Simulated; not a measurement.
The cost of calculations on C2PSe

C2PSe (SMILES [C]#CP=[Se]) has 4 atoms, and is taken here as neutral and with spin multiplicity 2. A run at the MP2/def2-TZVPP level (152 basis functions) needed 4.5 min, on 1 thread of an Intel Xeon at 2.5 GHz (Skylake/Cascade Lake). Every run below took under five minutes.

Neighbour distances: P–Se 2.07 Å, C–P 1.65 Å, C–C 1.28 Å. Single points, run with an electronic-structure code. Settings: unrestricted. Each one ran with 1 thread of an Intel Xeon at 2.5 GHz (Skylake/Cascade Lake).

Method  Basis                       Energy (hartree)  Correlation energy (hartree)  Dipole (D)  Wall time  Notes
PBE0    def2-TZVPD (174 functions)  −2818.47782       –                             4.06        50 s       also forces
MP2     def2-TZVPP (152 functions)  −2816.84111       −0.64921                      –           4.5 min    16 frozen orbitals

No cost ratio is given, since the runs differ in settings. ⟨S²⟩ of the unrestricted determinant reaches 1.08, against 0.75 for a pure spin state.

Another geometry was used too. Neighbour distances: P–Se 2.08 Å, C–P 1.75 Å, C–C 1.21 Å. Single point, run with an electronic-structure code. Settings: def2-SVP (78 functions); unrestricted; no search from other starts. r²SCAN-D4 took 6.6 s on 1 thread of an Intel Xeon at 2.5 GHz (Skylake/Cascade Lake). Result: energy −2818.40797 hartree.

The MP2/def2-TZVPP run was launched with:
    dft run input.yaml --threads 1 --pin off --max-ram 2610MiB --events-out events.jsonl --progress --plain --runs-dir runs

Each time is the wall time of a single run on a shared host, where other jobs can slow it. The times of the program are those of a development build of December 2026. Unless noted, its times include a search for a lower state from other starts. The results hold for the settings shown, and need not be converged.
